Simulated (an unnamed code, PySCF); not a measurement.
# The cost of calculations on C3H7BrSi2

C3H7BrSi2 (SMILES C[SiH](Br)C#C[SiH3]) has 13 atoms, and is taken here as neutral and with spin multiplicity 1. A run at the CCSD(T)/def2-SVP level (145 basis functions) took 27 s in the unnamed code, on 4 threads of an Arm Neoverse V1.

Neighbour distances include: Si–Br 2.25 Å, Si–C 1.84 to 1.87 Å, C–C 1.23 Å, Si–H 1.49 Å. Single points, run with the unnamed code. Each run used 4 threads of an Arm Neoverse V1.

| Method | Basis | Energy (hartree) | Correlation energy (hartree) | Wall time | Notes |
| --- | --- | --- | --- | --- | --- |
| MP2 | def2-TZVPP (323 functions) | −3269.04915 | −0.99218 | 9.6 s | 22 frozen orbitals |
| CCSD(T) | def2-SVP (145 functions) | −3268.30206 | −0.90028 | 27 s | 22 frozen orbitals |

No cost ratio is given, since the runs differ in settings.

Another geometry was used too. Neighbour distances include: Si–Br 2.25 Å, Si–C 1.84 to 1.89 Å, C–C 1.21 Å, Si–H 1.46 Å. Single point, run with PySCF 2.14.0 (with in-house routines). Settings: def2-SVP (145 functions); density fitting; continuum solvent, acetonitrile; PBE0. Result: energy −3270.40983 hartree, HOMO–LUMO gap 7.29 eV, dipole 2.73 D.

Another geometry was used too. Neighbour distances include: Si–Br 2.25 Å, Si–C 1.84 to 1.89 Å, C–C 1.21 Å, Si–H 1.46 to 1.47 Å. Single point, computed with the unnamed code. Settings: def2-SVP (145 functions); no search from other starts. r²SCAN-D4 took 2.2 s on 4 threads of an Arm Neoverse V1. Result: energy −3270.96403 hartree.

The CCSD(T)/def2-SVP run was launched with `dft run input.yaml --threads 4 --pin off --max-ram 7830MiB --events-out events.jsonl --progress --plain --runs-dir runs`.

Times are wall-clock times, each measured once on a shared host, where other jobs can slow it. The unnamed code was a development build of December 2026, and later builds may differ in speed. Unless noted, its times include a search for a lower state from other starts. Results belong to these settings; their convergence is not shown here.
